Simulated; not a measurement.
# The cost of calculations on CH7BInN

CH7BInN has 11 atoms, and is taken here as neutral and with spin multiplicity 1. A run at the r²SCAN-D4/def2-SVP level (103 basis functions) needed 1.8 s, on 2 threads of an Arm Neoverse V2. Every run below took under ten seconds.

Neighbour distances include: In–B 2.82 Å, C–N 1.48 Å, B–C 1.63 Å, N–H 1.02 Å. Single points, run with an electronic-structure code. Hardware for each run: 2 threads of an Arm Neoverse V2.

| Method | Basis | Energy (hartree) | Wall time | Notes |
| --- | --- | --- | --- | --- |
| r²SCAN-D4 | def2-SVP (103 functions) | −311.93950 | 1.8 s | no search from other starts; core potential |
| HF | STO-3G (49 functions) | −5802.39548 | 0.34 s |  |

No cost ratio is given, since the runs differ in settings.

The r²SCAN-D4/def2-SVP run was launched with `dft run input.yaml --threads 2 --pin off --max-ram 4350MiB --events-out events.jsonl --progress --plain --runs-dir runs`.

Each time is the wall time of a single run on a shared host, where other jobs can slow it. The times of the program are those of a development build of December 2026. Unless noted, its times include a search for a lower state from other starts. Results belong to these settings; their convergence is not shown here.
